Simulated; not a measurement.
# How long does ωB97 take for BSnSiH7?

BSnSiH7 (SMILES [BH2][SnH2][SiH3]) has 10 atoms, and is taken here as neutral and with spin multiplicity 3, which need not be its ground state. A run at the ωB97/def2-SVPD level (132 basis functions) took 60 s, on 2 threads of an Arm Neoverse V2. Every run below took under five minutes.

Neighbour distances include: Sn–Si 2.52 Å, B–Sn 2.18 Å, Sn–H 1.68 Å, Si–H 1.45 to 1.46 Å. Single point, run with an electronic-structure code. Settings: def2-SVP (93 functions); unrestricted; no search from other starts; core potential. r²SCAN-D4 took 1.6 s on 2 threads of an Intel Xeon 6975P-C (Granite Rapids). Result: energy −532.58586 hartree.

Another geometry was used too. Neighbour distances include: Sn–Si 2.55 Å, B–Sn 2.21 Å, Sn–H 1.66 to 1.74 Å, Si–H 1.42 to 1.56 Å. The geometry need not be a minimum. Single point with forces, run with an electronic-structure code. Settings: def2-SVPD (132 functions); unrestricted; scalar-relativistic; core potential. ωB97 took 60 s on 2 threads of an Arm Neoverse V2. Result: energy −533.11773 hartree, dipole 2.85 D.

The ωB97/def2-SVPD run was launched with `dft run in.yaml --threads 2 --pin off --events-out ev --progress --plain --max-ram 4352MiB`.

Each time is the wall time of a single run on a shared host, where other jobs can slow it. The times of the program are those of a development build of December 2026. Unless noted, its times include a search for a lower state from other starts. Results belong to these settings; their convergence is not shown here.
